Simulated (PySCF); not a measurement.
# What PBE and CCSD(T) cost for ZnH2SCl2

ZnH2SCl2 has 6 atoms, and is taken here as neutral and with spin multiplicity 1. A run at the CCSD(T)/def2-TZVPP level (218 basis functions) finished in 10 min in PySCF, on 2 threads of an AMD EPYC 9R45 (Zen 5).

Neighbour distances: Zn–Cl 2.13 Å, Zn–S 2.56 Å, S–H 1.34 Å. Single points, run with PySCF 2.14.0. Settings: def2-TZVPP (218 functions); density fitting. Each one ran with 2 threads of an AMD EPYC 9R45 (Zen 5).

| Method | Energy (hartree) | Correlation energy (hartree) | HOMO–LUMO gap (eV) | Dipole (D) | Wall time | Notes |
| --- | --- | --- | --- | --- | --- | --- |
| PBE-D4 | −3098.54058 | – | 5.27 | 4.35 | 6.6 s |  |
| SVWN5 | −3092.13180 | – | 5.14 | 4.39 | 5.1 s |  |
| r²SCAN-D4 | −3099.25711 | – | 5.86 | 4.48 | 10 s |  |
| B3LYP-D4 | −3099.46336 | – | 6.92 | 4.41 | 5.4 s |  |
| PBE0-D4 | −3098.66947 | – | 7.52 | 4.47 | 5.4 s |  |
| ωB97M-V | −3099.18828 | – | 11.41 | 4.44 | 29 s |  |
| B2PLYP | −3098.78545 | – | – | – | 5.7 s | 20 frozen orbitals |
| MP2 | −3097.06423 | −1.39320 | – | – | 2.1 s | 20 frozen orbitals |
| CCSD(T) | −3097.07974 | −1.40872 | – | – | 10 min | 20 frozen orbitals |

At the same numerical settings on the same kind of machine, ωB97M-V took about 4.5 times as long as PBE-D4, B2PLYP about 0.86 times and CCSD(T) about 95 times. A ratio under one can come from fewer iterations or a quieter host. No ratio to PBE-D4 is drawn for MP2, because of a very short run. MP2 gives 99 % of the correlation energy of CCSD(T).

The CCSD(T) run was launched with `python input.py`.

Each time is the wall time of a single run on a host shared with other jobs, which makes it rough. The results hold for the settings shown, and need not be converged.
